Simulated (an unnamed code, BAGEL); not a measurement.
# How long does PBE0 take for CH3ClFGa?

CH3ClFGa has 7 atoms, and is taken here with a charge of +1 and with spin multiplicity 2. A run at the PBE0/def2-TZVPD level (204 basis functions) finished in 21 s in the unnamed code, on 2 threads of an Arm Neoverse V1. Every run below took under a minute.

Neighbour distances: Ga–Cl 2.14 Å, Ga–F 1.75 Å, Ga–C 1.94 Å, C–H 1.10 Å. Single point, computed with the unnamed code. Settings: def2-TZVPD (204 functions); unrestricted. PBE0 took 21 s on 2 threads of an Arm Neoverse V1. Result: energy −2524.03525 hartree.

Another geometry was used too. Neighbour distances: Ga–Cl 2.09 Å, Ga–F 1.77 Å, Ga–C 2.03 Å, C–H 1.09 Å. Single point, computed with BAGEL 1.2.2. Settings: 6-31G* (84 functions); restricted open-shell; density fitting with qzvpp-jkfit. HF took 3.3 s on 1 thread of an AMD EPYC 9R45 (Zen 5). Result: energy −2521.20651 hartree.

The PBE0/def2-TZVPD run was launched with `dft run input.yaml --threads 2 --pin off --max-ram 4350MiB --events-out events.jsonl --progress --plain --runs-dir runs`.

Times are wall-clock times, each measured once on a shared host, where other jobs can slow it. The times of the unnamed code are those of a development build of December 2026. Unless noted, its times include a search for a lower state from other starts. The results hold for the settings shown, and need not be converged.
